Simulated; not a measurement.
# Mg3ZrN: results and run times by method

The system is a crystal of composition Mg3ZrN. A run at the r²SCAN level (10 atoms, 10×10×2 k mesh) took 38 s, on 1 thread of an Intel Xeon at 2.7 GHz. Every run below took under a minute.

Cell: 10 atoms, space group P4/nmm, edges of 3.235, 3.235 and 17.703 Å, angles of 90°, 18.52 Å³ per atom. Single points with forces and stress, run with an electronic-structure code. Settings: no spin polarisation. Each run used 1 thread of an Intel Xeon at 2.7 GHz.
- PBE (plane waves to 420 eV with PAW; 6×6×2 mesh): 9.9 s; no gap, pressure −0.1 GPa, largest force 0.070 eV/Å
- r²SCAN (plane waves to 500 eV with PAW; 10×10×2 mesh): 38 s; no gap, pressure −0.9 GPa, largest force 0.142 eV/Å

No cost ratio is given, since the runs differ in settings.

The r²SCAN run was launched with `dft run input.yaml --threads 1 --pin off --max-ram 2560MiB --backend cpu --events-out ev --progress --plain --runs-dir out`.

Each time is the wall time of a single run on a host shared with other jobs, which makes it rough. The program was a development build of December 2026, and later builds may differ in speed. Results belong to these settings; their convergence is not shown here.
